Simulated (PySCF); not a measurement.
# C6H8BNO3: results and run times by method

C6H8BNO3 (SMILES CC(=O)c1c[nH]cc1B(O)O) has 19 atoms, and is taken here as neutral and with spin multiplicity 1. An NMR calculation at the HSE06/def2-SVP level (194 basis functions) finished in 36 s in PySCF, on 1 thread of an Intel Xeon 6975P-C (Granite Rapids).

Neighbour distances include: C–O 1.22 Å, C–N 1.35 to 1.37 Å, B–O 1.36 to 1.37 Å, C–C 1.37 to 1.52 Å. NMR calculation, run with PySCF 2.14.0 (with in-house routines). Settings: def2-SVP (194 functions); density fitting. HSE06 took 36 s on 1 thread of an Intel Xeon 6975P-C (Granite Rapids). Result: mean C shielding 76.0 ppm, mean H shielding 26.49 ppm, HOMO–LUMO gap 4.84 eV.

Another geometry was used too. Neighbour distances include: C–O 1.22 Å, C–N 1.35 to 1.36 Å, B–O 1.34 to 1.36 Å, C–C 1.37 to 1.51 Å. Single point, computed with PySCF 2.14.0 (with in-house routines). Settings: def2-SVP (194 functions); density fitting. PBE0 took 12 s on 1 thread of an Intel Xeon 6975P-C (Granite Rapids). Result: energy −537.86921 hartree, HOMO–LUMO gap 5.60 eV, dipole 5.55 D.

Times are wall-clock times, each measured once on a host shared with other jobs, which makes it rough. Results belong to these settings; their convergence is not shown here.
